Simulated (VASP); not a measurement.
# Ta: results and run times by method

The system is a crystal of composition Ta. A relaxation of cell and atoms at the r²SCAN level (1 atom, 6×6×6 k mesh) finished in 44 s in VASP, with 1 MPI rank on an Intel Xeon Platinum 8488C (Sapphire Rapids). Every run below took under a minute.

Starting cell: 1 atom, space group Pm-3m, edges of 2.685 Å, angles of 90°, 19.35 Å³ per atom. Relaxations of cell and atoms, run with VASP 6.6.1. Settings: plane waves to 600 eV with PAW (Ta_pv); a 6×6×6 k mesh; no spin polarisation.

| Method | Relaxed volume (Å³/atom) | Gap (eV) | Wall time | Hardware |
| --- | --- | --- | --- | --- |
| PBEsol | 20.15 | none | 20 s | 1 MPI rank, Intel Xeon Platinum 8259CL (Cascade Lake) |
| r²SCAN | 20.54 | none | 44 s | 1 MPI rank, Intel Xeon Platinum 8488C (Sapphire Rapids) |

No ratio is drawn from the two times, since the runs differ in hardware. The cell relaxes to 20.54 Å³ per atom with r²SCAN, against 20.15 with PBEsol. The time of r²SCAN includes a first step with PBE, which took 2.6 s.

Each step of the r²SCAN run was launched with `mpirun -np 1 vasp_std > vasp.out`.

Times are wall-clock times, each measured once on a host shared with other jobs, which makes it rough. Results belong to these settings; their convergence is not shown here.
